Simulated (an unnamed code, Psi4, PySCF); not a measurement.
# Timings for ZrICl3: PBE, CCSD(T) and more

ZrICl3 (SMILES [Cl][Zr]([Cl])([Cl])[I]) has 5 atoms, and is taken here as neutral and with spin multiplicity 1. A run at the CCSD(T)/def2-TZVPP level (232 basis functions) took 98 s in the unnamed code, on 4 threads of an AMD EPYC 9R45 (Zen 5).

Neighbour distances: Zr–I 2.68 Å, Zr–Cl 2.31 Å. Single points, computed with the unnamed code. Settings: core potential. Hardware for each run: 4 threads of an AMD EPYC 9R45 (Zen 5).

| Method | Basis | Energy (hartree) | Correlation energy (hartree) | HOMO–LUMO gap (eV) | Dipole (D) | Wall time | Notes |
| --- | --- | --- | --- | --- | --- | --- | --- |
| BLYP-D4 | def2-TZVPP (232 functions) | −1725.65475 | – | 3.75 | – | 1.2 s |  |
| revPBE-D4 | def2-TZVPP (232 functions) | −1725.56846 | – | 3.80 | – | 1.2 s |  |
| B97M-V | def2-TZVPP (232 functions) | −1725.37253 | – | 4.27 | – | 4.1 s |  |
| r²SCAN-D4 | def2-TZVPP (232 functions) | −1725.78760 | – | 4.20 | 0.36 | 2.9 s | also forces |
| HSE06-D4 | def2-TZVPP (232 functions) | −1725.25777 | – | 4.88 | – | 2.1 s |  |
| PBE0-D4 | def2-TZVPP (232 functions) | −1725.28324 | – | 5.64 | – | 1.8 s |  |
| ωB97X-V | def2-TZVPP (232 functions) | −1725.47413 | – | 9.88 | – | 4.7 s |  |
| PBE-QIDH | def2-TZVPP (232 functions) | −1724.81927 | – | – | – | 3.1 s | 19 frozen orbitals |
| MP2 | def2-QZVPP (373 functions) | −1723.79336 | −1.68698 | – | – | 6.0 s | 19 frozen orbitals |
| RPA@PBE | def2-TZVPP (232 functions) | −1724.02102 | −2.03712 | – | – | 3.0 s | 19 frozen orbitals |
| CCSD(T) | def2-TZVPP (232 functions) | −1723.52918 | −1.46652 | – | – | 98 s | 19 frozen orbitals |

With matching settings and hardware, PBE-QIDH/def2-TZVPP took about 2.5 times as long as BLYP-D4/def2-TZVPP, RPA@PBE/def2-TZVPP about 2.4 times and CCSD(T)/def2-TZVPP about 78 times. No ratio to BLYP-D4/def2-TZVPP is drawn for r²SCAN-D4/def2-TZVPP or MP2/def2-QZVPP, since the runs differ in settings.

Neighbour distances: Zr–I 2.68 Å, Zr–Cl 2.31 Å. Single points, computed with Psi4 1.11. Settings: density fitting; core potential. Each one ran with 2 threads of an Intel Xeon 6975P-C (Granite Rapids).

| Method | Basis | Energy (hartree) | Correlation energy (hartree) | HOMO–LUMO gap (eV) | Dipole (D) | Notes |
| --- | --- | --- | --- | --- | --- | --- |
| PBE-D4 | def2-TZVPP (232 functions) | −1725.17655 | – | 3.79 | 0.39 |  |
| r²SCAN-D4 | def2-TZVPP (232 functions) | −1725.78723 | – | 4.20 | 0.36 |  |
| ωB97M-V | def2-TZVPP (232 functions) | −1725.56033 | – | 9.70 | 0.16 |  |
| MP2 | def2-QZVPP (373 functions) | −1723.79294 | −1.68663 | – | – | 19 frozen orbitals; density fitting for correlation |

No ratio to PBE-D4/def2-TZVPP is drawn for r²SCAN-D4/def2-TZVPP, ωB97M-V/def2-TZVPP or MP2/def2-QZVPP, since the runs differ in settings.

Another geometry was used too. Neighbour distances: Zr–I 2.76 Å, Zr–Cl 2.25 Å. Single points with forces, computed with PySCF 2.14.0. Hardware for each run: 1 thread of an Intel Xeon at 2.5 GHz (Skylake/Cascade Lake).

| Method | Basis | Energy (hartree) | HOMO–LUMO gap (eV) | Dipole (D) | Notes |
| --- | --- | --- | --- | --- | --- |
| PBE | 3-21G (106 functions) | −11786.82493 | 3.21 | 0.42 |  |
| HF | def2-SVP (111 functions) | −1721.56149 | 11.57 | 0.48 | core potential |
| PBE0 | def2-SVP (111 functions) | −1724.77709 | 5.58 | 0.36 | core potential |

The CCSD(T)/def2-TZVPP run was launched with `dft run in.yaml --threads 4 --pin off --events-out ev --progress --plain --max-ram 10444MiB`.

Times are wall-clock times, each measured once on a host shared with other jobs, which makes it rough. The times of the unnamed code are those of a development build of December 2026. Unless noted, its times include a search for a lower state from other starts. The results hold for the settings shown, and need not be converged.
